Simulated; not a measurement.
# What r²SCAN and CCSD(T) cost for C4H4BF

C4H4BF (SMILES FC1=CBC=C1) has 10 atoms, and is taken here as neutral and with spin multiplicity 1. A run at the CCSD(T)/def2-SVP level (104 basis functions) needed 24 s, on 2 threads of an AMD EPYC (Zen 3). Every run below took under a minute.

Neighbour distances include: C–F 1.33 Å, C–C 1.34 to 1.51 Å, B–C 1.56 to 1.61 Å, C–H 1.09 Å. Single points, computed with an electronic-structure code. Hardware for each run: 2 threads of an AMD EPYC (Zen 3).

| Method | Basis | Energy (hartree) | Correlation energy (hartree) | Wall time | Notes |
| --- | --- | --- | --- | --- | --- |
| MP2 | def2-TZVPP (242 functions) | −278.92947 | −0.95597 | 18 s | 6 frozen orbitals |
| CCSD(T) | def2-SVP (104 functions) | −278.49240 | −0.84078 | 24 s | 6 frozen orbitals |

No cost ratio is given, since the runs differ in settings.

Another geometry was used too. Neighbour distances include: C–F 1.34 Å, C–C 1.33 to 1.49 Å, B–C 1.56 to 1.59 Å, C–H 1.08 Å. Single point, computed with an electronic-structure code. Settings: def2-SVP (104 functions); no search from other starts. r²SCAN-D4 took 4.2 s on 2 threads of an AMD EPYC (Zen 3). Result: energy −279.09183 hartree, HOMO–LUMO gap 2.06 eV.

The CCSD(T)/def2-SVP run was launched with `dft run input.yaml --threads 2 --pin off --max-ram 5220MiB --events-out events.jsonl --progress --plain --runs-dir runs`.

Times are wall-clock times, each measured once on a host shared with other jobs, which makes it rough. The times of the program are those of a development build of December 2026. Unless noted, its times include a search for a lower state from other starts. Results belong to these settings; their convergence is not shown here.
